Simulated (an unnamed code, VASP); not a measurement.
# How long does HSE06 take for Sr8YZr6O24?

The system is a supercell of composition Sr8YZr6O24. A run at the HSE06 level (39 atoms, 1×1×1 shifted k mesh) finished in 16 s in the unnamed code, on one NVIDIA GB200 GPU and 8 threads of an Arm Neoverse V2.

Cell: 39 atoms, edges of 8.260 Å, angles of 90°, 14.45 Å³ per atom. Single point with forces, populations and analysis of states, computed with the unnamed code. Settings: plane waves to 420 eV with PAW; a 1×1×1 shifted k mesh; spin-polarised; symmetry off; total moment held. HSE06 took 16 s on one NVIDIA GB200 GPU and 8 threads of an Arm Neoverse V2. Result: gap 0.63 eV, largest force 1.650 eV/Å, net moment 1.00 μB.

At one k point in this cell, the results of HSE06 may be off. The forces show that the atoms are well away from equilibrium.

Cell: 39 atoms, edges of 8.260 Å, angles of 90°, 14.45 Å³ per atom. Its atoms' positions may differ from those above. Single point with forces, stress and populations, run with VASP 6.6.1. Settings: plane waves to 520 eV with PAW (O, Sr_sv, Y_sv, Zr_sv); a 1×1×1 shifted k mesh; spin-polarised; symmetry off; PBEsol. Result: pressure −1.3 GPa, largest force 0.171 eV/Å.

The HSE06 run was launched with `dft run in.yaml --threads 8 --pin off --max-ram 118750MiB --runs-dir r --events-out ev --progress --plain --backend cuda --devices 0, --max-vram 170GiB`.

Times are wall-clock times, each measured once on a shared host, where other jobs can slow it. Other jobs may have used the GPU too. The unnamed code was a development build of December 2026, and later builds may differ in speed. With spin, its times can include a search for a lower state. Gaps lie between the cell's highest filled and lowest empty level on the k mesh. The 1×1×1 mesh is coarse, and a denser one would cost more. Some runs may not have reached the lowest state. Results belong to these settings; their convergence is not shown here.
